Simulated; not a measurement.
# The cost of calculations on BPNH

BPNH (SMILES B=[N+]=[P-]) has 4 atoms, and is taken here as neutral and with spin multiplicity 3, which need not be its ground state. A run at the CCSD(T)/def2-TZVPP level (118 basis functions) finished in 32 s, on 1 thread of an Intel Xeon at 2.5 GHz (Skylake/Cascade Lake).

Neighbour distances: P–N 1.63 Å, B–N 1.28 Å, B–H 1.18 Å. Single points, computed with an electronic-structure code. Settings: unrestricted. Each one ran with 1 thread of an Intel Xeon at 2.5 GHz (Skylake/Cascade Lake).
- PBE0 (def2-TZVPD, 126 functions; also forces): 8.7 s; energy −421.32786 hartree, dipole 1.68 D
- CCSD(T) (def2-TZVPP, 118 functions; 7 frozen orbitals): 32 s; energy −420.92099 hartree, correlation energy −0.43165 hartree

No ratio is drawn from the two times, since the runs differ in settings.

The CCSD(T)/def2-TZVPP run was launched with `dft run input.yaml --threads 1 --pin off --max-ram 2610MiB --events-out events.jsonl --progress --plain --runs-dir runs`.

Each time is the wall time of a single run on a shared host, where other jobs can slow it. The times of the program are those of a development build of December 2026. Unless noted, its times include a search for a lower state from other starts. The results hold for the settings shown, and need not be converged.
